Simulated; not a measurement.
# Timings for C3H7Si: PBE, CCSD(T) and more

C3H7Si has 11 atoms, and is taken here as neutral and with spin multiplicity 2. A run at the CCSD(T)/def2-TZVPP level (233 basis functions) needed 89 s, on 8 threads of a virtual AMD Turin.

Neighbour distances: C–C 1.20 to 1.45 Å, Si–H 1.49 Å, C–H 1.06 to 1.09 Å. No bond of normal length joins C3H4 and SiH3, which come within 2.84 Å. The geometry need not be a minimum. Single points, run with an electronic-structure code. Settings: unrestricted. Hardware for each run: 8 threads of a virtual AMD Turin.

| Method | Basis | Energy (hartree) | Correlation energy (hartree) | Wall time | Notes |
| --- | --- | --- | --- | --- | --- |
| BLYP-D4 | def2-TZVPP (233 functions) | −407.89003 | – | 2.0 s |  |
| PBE-D4 | def2-TZVPP (233 functions) | −407.62089 | – | 2.2 s |  |
| B97M-V | def2-TZVPP (233 functions) | −407.86275 | – | 5.5 s |  |
| r²SCAN-D4 | def2-TZVPP (233 functions) | −407.83319 | – | 3.3 s |  |
| HF | STO-3G (31 functions) | −401.71545 | – | 0.93 s |  |
| B3LYP-D4 | def2-TZVPP (233 functions) | −407.98044 | – | 2.9 s |  |
| PBE0-D4 | def2-TZVPP (233 functions) | −407.66479 | – | 2.8 s |  |
| ωB97M-V | def2-TZVPP (233 functions) | −407.84012 | – | 5.5 s |  |
| PBE-QIDH | def2-TZVPP (233 functions) | −407.55371 | – | 4.8 s | 8 frozen orbitals |
| MP2 | def2-QZVPP (451 functions) | −407.20139 | −0.64040 | 17 s | 8 frozen orbitals |
| RPA@PBE | def2-TZVPP (233 functions) | −407.56237 | −1.05924 | 4.8 s | 8 frozen orbitals |
| CCSD(T) | def2-TZVPP (233 functions) | −407.22322 | −0.67643 | 89 s | 8 frozen orbitals |

No ratio to PBE-D4/def2-TZVPP is drawn for the higher levels, because of different settings or searches for a lower state.

The CCSD(T)/def2-TZVPP run was launched with `dft run in.yaml --threads 8 --pin off --events-out ev --progress --plain --max-ram 19148MiB`.

Times are wall-clock times, each measured once on a host shared with other jobs, which makes it rough. The program was a development build of December 2026, and later builds may differ in speed. Unless noted, its times include a search for a lower state from other starts. Results belong to these settings; their convergence is not shown here.
